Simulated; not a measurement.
# The cost of calculations on CH2BrF

CH2BrF (SMILES Br.[CH]F) has 5 atoms, and is taken here as neutral and with spin multiplicity 1. A run at the r²SCAN-D4/def2-SVP level (70 basis functions) finished in 1.5 s, on 2 threads of an Intel Xeon at 2.5 GHz (Skylake/Cascade Lake). Every run below took under ten seconds.

Neighbour distances: C–F 1.30 Å, Br–H 1.40 Å, C–H 1.11 Å. No bond of normal length joins CHF and HBr, which come within 2.77 Å. Single points, run with an electronic-structure code. Hardware for each run: 2 threads of an Intel Xeon at 2.5 GHz (Skylake/Cascade Lake).

| Method | Basis | Energy (hartree) | Wall time | Notes |
| --- | --- | --- | --- | --- |
| r²SCAN-D4 | def2-SVP (70 functions) | −2712.65842 | 1.5 s | no search from other starts |
| HF | STO-3G (30 functions) | −2681.10808 | 0.31 s |  |

No cost ratio is given, since the runs differ in settings.

The r²SCAN-D4/def2-SVP run was launched with `dft run input.yaml --threads 2 --pin off --max-ram 4350MiB --events-out events.jsonl --progress --plain --runs-dir runs`.

Times are wall-clock times, each measured once on a shared host, where other jobs can slow it. The program was a development build of December 2026, and later builds may differ in speed. Unless noted, its times include a search for a lower state from other starts. The results hold for the settings shown, and need not be converged.
